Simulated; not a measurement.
# How long does HSE06 take for Ga63SnAs64?

The system is a supercell of composition Ga63SnAs64 with a charge of +1 per cell. A run at the HSE06 level (128 atoms, 1×1×1 shifted k mesh) needed 4.3 min, on one NVIDIA GB200 GPU and 8 threads of an Arm Neoverse V2. Every run below took under five minutes.

Cell: 128 atoms, edges of 16.009 Å, angles of 60°, 22.67 Å³ per atom. Single points with forces, populations and analysis of states, computed with an electronic-structure code. Settings: a 1×1×1 shifted k mesh; no spin polarisation; symmetry off. Hardware for each run: one NVIDIA GB200 GPU and 8 threads of an Arm Neoverse V2.

| Method | Basis | Gap (eV) | Largest force (eV/Å) | Wall time |
| --- | --- | --- | --- | --- |
| r²SCAN | PAW, 500 eV | 1.41 | 0.067 | 15 s |
| HSE06 | PAW, 420 eV | – | 0.147 | 4.3 min |

No ratio is drawn from the two times, since the runs differ in settings. At one k point in this cell, the results of HSE06 may be off.

The HSE06 run was launched with `dft run in.yaml --threads 8 --pin off --max-ram 118750MiB --runs-dir r --events-out ev --progress --plain --backend cuda --devices 0, --max-vram 170GiB`.

Times are wall-clock times, each measured once on a shared host, where other jobs can slow it. Other jobs may have used the GPU too. The program was a development build of December 2026, and later builds may differ in speed. Gaps lie between the cell's highest filled and lowest empty level on the k mesh. The results hold for the settings shown, and need not be converged.
